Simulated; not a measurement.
# CH7ClO2Si2 at 8 levels of theory: results, times and hardware

CH7ClO2Si2 (SMILES CO[Si](O)([SiH3])Cl) has 13 atoms, and is taken here as neutral and with spin multiplicity 1. A run at the CCSD(T)/def2-TZVPP level (317 basis functions) took 7.5 s, on one NVIDIA H100 GPU and 2 threads of an AMD EPYC 7R13 (Zen 3). Every run below took under ten seconds.

Neighbour distances include: Si–Cl 2.07 Å, Si–Si 2.33 Å, Si–O 1.63 Å, C–O 1.41 Å. Single points, run with an electronic-structure code. Hardware for each run: one NVIDIA H100 GPU and 2 threads of an AMD EPYC 7R13 (Zen 3).

| Method | Basis | Energy (hartree) | Correlation energy (hartree) | HOMO–LUMO gap (eV) | Dipole (D) | Wall time | Notes |
| --- | --- | --- | --- | --- | --- | --- | --- |
| PBE-D4 | def2-TZVPP (317 functions) | −1231.51196 | – | 5.95 | 1.45 | 6.5 s | also forces |
| r²SCAN-D4 | def2-TZVPP (317 functions) | −1232.03395 | – | 6.54 | 1.49 | 6.5 s | also forces |
| B3LYP-D4 | def2-TZVPP (317 functions) | −1232.29196 | – | 7.74 | 1.48 | 4.7 s | also forces |
| PBE0-D4 | def2-TZVPP (317 functions) | −1231.61453 | – | 8.13 | – | 5.5 s |  |
| ωB97X-V | def2-TZVPP (317 functions) | −1231.99116 | – | 12.51 | – | 9.0 s |  |
| B2PLYP | def2-TZVPP (317 functions) | −1231.70509 | – | – | – | 9.6 s | 18 frozen orbitals |
| MP2 | def2-QZVPP (591 functions) | −1230.51470 | −1.16968 | – | – | 6.5 s | 18 frozen orbitals |
| CCSD(T) | def2-TZVPP (317 functions) | −1230.48785 | −1.18324 | – | – | 7.5 s | 18 frozen orbitals |

No ratio to PBE-D4/def2-TZVPP is drawn for the higher levels, because of different settings or a GPU on a shared host. A busy host probably lengthened several of these runs.

The CCSD(T)/def2-TZVPP run was launched with `dft run in.yaml --threads 2 --pin off --events-out ev --progress --plain --max-ram 32768MiB --backend cuda --devices 0, --max-vram 18GiB`.

Times are wall-clock times, each measured once on a host shared with other jobs, which makes it rough. Other jobs may have used the GPU too. The times of the program are those of a development build of December 2026. Unless noted, its times include a search for a lower state from other starts. Results belong to these settings; their convergence is not shown here.
